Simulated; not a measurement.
Ge4O4 at 3 levels of theory: results, times and hardware

Ge4O4 has 8 atoms, and is taken here as neutral and with spin multiplicity 3, which need not be its ground state. A run at the PBE0-D4/def2-SVP level (184 basis functions) needed 26 s, on 4 threads of an Arm Neoverse V2.

Neighbour distances: Ge–O 1.79 to 1.80 Å. Single points, computed with an electronic-structure code. Settings: def2-SVP (184 functions); unrestricted; no search from other starts. Hardware for each run: 4 threads of an Arm Neoverse V2.

Method     Energy (hartree)  Wall time  Notes
PBE-D4     −8606.23748       7.5 s      started from an earlier run
r²SCAN-D4  −8607.59585       22 s       started from an earlier run
PBE0-D4    −8606.38920       26 s

No ratio to PBE-D4 is drawn for r²SCAN-D4 or PBE0-D4, because of different settings or a start from an earlier run.

The PBE0-D4 run was launched with:
    dft run in.yaml --threads 4 --pin off --events-out ev --progress --plain --max-ram 4787MiB

Times are wall-clock times, each measured once on a shared host, where other jobs can slow it. The program was a development build of December 2026, and later builds may differ in speed. The results hold for the settings shown, and need not be converged.
